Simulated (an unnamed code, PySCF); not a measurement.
# SiH5O at 9 levels of theory: results, times and hardware

SiH5O (SMILES [OH2+][SiH3]) has 7 atoms, and is taken here with a charge of +1 and with spin multiplicity 1. A run at the CCSD(T)/def2-TZVPP level (143 basis functions) finished in 6.5 s in the unnamed code, on 2 threads of an Arm Neoverse V2.

Neighbour distances: Si–O 1.83 Å, Si–H 1.47 Å, O–H 0.97 Å. Single points, computed with the unnamed code. Settings: def2-TZVPP (143 functions). Hardware for each run: 2 threads of an Arm Neoverse V2.

| Method | Energy (hartree) | Correlation energy (hartree) | HOMO–LUMO gap (eV) | Wall time | Notes |
| --- | --- | --- | --- | --- | --- |
| PBE-D4 | −367.25222 | – | – | 0.85 s |  |
| r²SCAN-D4 | −367.42506 | – | – | 1.6 s |  |
| B3LYP-D4 | −367.52526 | – | – | 1.1 s |  |
| PBE0-D4 | −367.28726 | – | 9.00 | 0.95 s |  |
| ωB97M-V | −367.43478 | – | – | 3.5 s |  |
| CCSD(T) | −366.91963 | −0.40859 | – | 6.5 s | 6 frozen orbitals |

With matching settings and hardware, ωB97M-V took about 2.2 times as long as r²SCAN-D4, and CCSD(T) about 4.0 times. No ratio to r²SCAN-D4 is drawn for PBE0-D4, because of a very short run.

Another geometry was used too. Neighbour distances: Si–O 1.86 Å, Si–H 1.48 Å, O–H 0.97 Å. Single points, computed with PySCF 2.14.0 (with in-house routines). Hardware for each run: 1 thread of an Arm Neoverse V2.

| Method | Basis | Energy (hartree) | Correlation energy (hartree) | HOMO–LUMO gap (eV) | Notes |
| --- | --- | --- | --- | --- | --- |
| HF | ma-def2-TZVP (106 functions) | −366.50699 | – | 15.26 | density fitting |
| B3LYP-D3(BJ) | def2-TZVP (98 functions) | −367.52389 | – | 8.44 | density fitting |
| MP2 | ma-def2-TZVP (106 functions) | −366.86289 | −0.35588 | – | 6 frozen orbitals |
| CCSD(T) | ma-def2-TZVP (106 functions) | −366.90320 | −0.39619 | – | 6 frozen orbitals |

No ratio to HF/ma-def2-TZVP is drawn for B3LYP-D3(BJ)/def2-TZVP, MP2/ma-def2-TZVP or CCSD(T)/ma-def2-TZVP, since the runs differ in settings. MP2/ma-def2-TZVP gives 90 % of the correlation energy of CCSD(T)/ma-def2-TZVP.

The CCSD(T)/def2-TZVPP run was launched with `dft run in.yaml --threads 2 --pin off --events-out ev --progress --plain --max-ram 4352MiB`.

Each time is the wall time of a single run on a shared host, where other jobs can slow it. The times of the unnamed code are those of a development build of December 2026. Unless noted, its times include a search for a lower state from other starts. Results belong to these settings; their convergence is not shown here.
